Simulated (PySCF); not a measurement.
# How long does PBE0 take for C5H7S?

C5H7S (SMILES [S-]C=CC1CC1) has 13 atoms, and is taken here with a charge of −1 and with spin multiplicity 1. A TDDFT calculation at the PBE0/def2-SVPD level (183 basis functions) took 23 s in PySCF, on 1 thread of an Intel Xeon Platinum 8259CL (Cascade Lake). Every run below took under a minute.

Neighbour distances: C–S 1.70 Å, C–C 1.35 to 1.51 Å, C–H 1.08 to 1.09 Å. TDDFT calculations with polarisability, run with PySCF 2.14.0 (with in-house routines). Settings: def2-SVPD (183 functions); density fitting. Each one ran with 1 thread of an Intel Xeon Platinum 8259CL (Cascade Lake).
- BHandHLYP (3 singlets; Tamm–Dancoff): 13 s; lowest singlet excitation 3.66 eV, HOMO–LUMO gap 5.12 eV
- PBE0 (6 singlets and 2 triplets): 23 s; lowest singlet excitation 3.20 eV, HOMO–LUMO gap 3.93 eV

No ratio is drawn from the two times, since the runs differ in settings.

Times are wall-clock times, each measured once on a host shared with other jobs, which makes it rough. The results hold for the settings shown, and need not be converged.
